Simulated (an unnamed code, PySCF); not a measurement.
# How long does CCSD(T) take for C6H10O?

C6H10O (SMILES CC(=O)C=C(C)C) has 17 atoms, and is taken here as neutral and with spin multiplicity 1. A run at the CCSD(T)/def2-TZVPP level (357 basis functions) finished in 23 s in the unnamed code, on one NVIDIA H100 GPU and 2 threads of an AMD EPYC 7R13 (Zen 3).

Neighbour distances: C–O 1.21 Å, C–C 1.34 to 1.51 Å, C–H 1.09 to 1.10 Å. Single points, computed with the unnamed code. Each run used one NVIDIA H100 GPU and 2 threads of an AMD EPYC 7R13 (Zen 3).

| Method | Basis | Energy (hartree) | Correlation energy (hartree) | HOMO–LUMO gap (eV) | Dipole (D) | Wall time | Notes |
| --- | --- | --- | --- | --- | --- | --- | --- |
| LDA | def2-TZVPP (357 functions) | −307.24797 | – | 3.00 | – | 4.7 s |  |
| BLYP-D4 | def2-TZVPP (357 functions) | −309.88711 | – | 3.11 | – | 4.3 s |  |
| B97M-V | def2-TZVPP (357 functions) | −309.98072 | – | 3.78 | – | 6.0 s |  |
| r²SCAN-D4 | def2-TZVPP (357 functions) | −309.81257 | – | 3.51 | 2.97 | 6.0 s | also forces |
| BHLYP-D4 | def2-TZVPP (357 functions) | −309.81671 | – | 8.21 | – | 2.5 s |  |
| HSE06-D4 | def2-TZVPP (357 functions) | −309.61253 | – | 4.84 | – | 5.5 s |  |
| PBE0-D4 | def2-TZVPP (357 functions) | −309.63104 | – | 5.63 | – | 4.1 s |  |
| B2PLYP | def2-TZVPP (357 functions) | −309.72177 | – | – | – | 5.5 s | 7 frozen orbitals |
| MP2 | def2-QZVPP (699 functions) | −309.32729 | −1.31111 | – | – | 8.0 s | 7 frozen orbitals |
| RPA@PBE | def2-TZVPP (357 functions) | −309.93542 | −2.00625 | – | – | 8.5 s | 7 frozen orbitals |
| CCSD(T) | def2-TZVPP (357 functions) | −309.33951 | −1.33721 | – | – | 23 s | 7 frozen orbitals |

No ratio to LDA/def2-TZVPP is drawn for the higher levels, because of different settings or a GPU on a shared host.

Neighbour distances: C–O 1.21 Å, C–C 1.34 to 1.51 Å, C–H 1.09 to 1.10 Å. NMR calculations, run with PySCF 2.14.0 (with in-house routines). Settings: pcSseg-2 (392 functions); density fitting. Each run used 2 threads of an Intel Xeon at 2.5 GHz.

| Method | Mean C shielding (ppm) | Mean H shielding (ppm) | HOMO–LUMO gap (eV) |
| --- | --- | --- | --- |
| KT3 | 90.2 | 29.05 | 3.30 |
| ωB97X-D | 85.5 | 29.06 | 9.35 |

The CCSD(T)/def2-TZVPP run was launched with `dft run in.yaml --threads 2 --pin off --events-out ev --progress --plain --max-ram 32768MiB --backend cuda --devices 0, --max-vram 18GiB`.

Each time is the wall time of a single run on a shared host, where other jobs can slow it. Other jobs may have used the GPU too. The unnamed code was a development build of December 2026, and later builds may differ in speed. Unless noted, its times include a search for a lower state from other starts. Results belong to these settings; their convergence is not shown here.
